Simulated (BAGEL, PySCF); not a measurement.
# C2H2NOS: results and run times by method

C2H2NOS (SMILES N=CC(=O)[S-]) has 7 atoms, and is taken here with a charge of −1 and with spin multiplicity 1. A run at the MP2/pc-1 level (84 basis functions) finished in 4.8 s in PySCF, on 1 thread of an Intel Xeon at 2.5 GHz (Skylake/Cascade Lake). Every run below took under ten seconds.

Neighbour distances include: C–S 1.70 Å, C–O 1.23 Å, C–N 1.27 Å, C–C 1.49 Å. Single points, run with BAGEL 1.2.2. Settings: 6-31G* (78 functions); density fitting with qzvpp-jkfit. Hardware for each run: 1 thread of an Arm Neoverse V2.

| Method | Energy (hartree) | HOMO–LUMO gap (eV) | Wall time |
| --- | --- | --- | --- |
| HF | −603.73817 | 10.76 | 1.8 s |
| B3LYP | −605.60951 | 3.75 | 8.1 s |
| PBE0 | −605.22584 | 4.18 | 7.8 s |

No ratio to HF is drawn for B3LYP or PBE0, because of a very short run.

The geometry is the same as above. Single point, run with PySCF 2.14.0. Settings: pc-1 (84 functions). MP2 took 4.8 s on 1 thread of an Intel Xeon at 2.5 GHz (Skylake/Cascade Lake). Result: energy −604.45104 hartree, correlation energy −0.75327 hartree.

The MP2/pc-1 run was launched with `OMP_NUM_THREADS=1 python calc.py`.

Each time is the wall time of a single run on a shared host, where other jobs can slow it. Results belong to these settings; their convergence is not shown here.
